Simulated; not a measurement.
# What PBE and PBE0 cost for Mg6Te6

Mg6Te6 has 12 atoms, and is taken here with a charge of +1 and with spin multiplicity 2. A run at the PBE0-D4/def2-SVP level (264 basis functions) needed 80 s, on 4 threads of an Arm Neoverse V2.

Neighbour distances: Mg–Te 2.63 Å. Single points, computed with an electronic-structure code. Settings: def2-SVP (264 functions); unrestricted; no search from other starts; core potential. Each run used 4 threads of an Arm Neoverse V2.
- PBE-D4 (started from an earlier run): 31 s; energy −2807.73540 hartree
- PBE0-D4: 80 s; energy −2807.94999 hartree

No cost ratio is given, since the runs differ in settings.

The PBE0-D4 run was launched with `dft run in.yaml --threads 4 --pin off --events-out ev --progress --plain --max-ram 6963MiB`.

Each time is the wall time of a single run on a shared host, where other jobs can slow it. The times of the program are those of a development build of December 2026. Results belong to these settings; their convergence is not shown here.
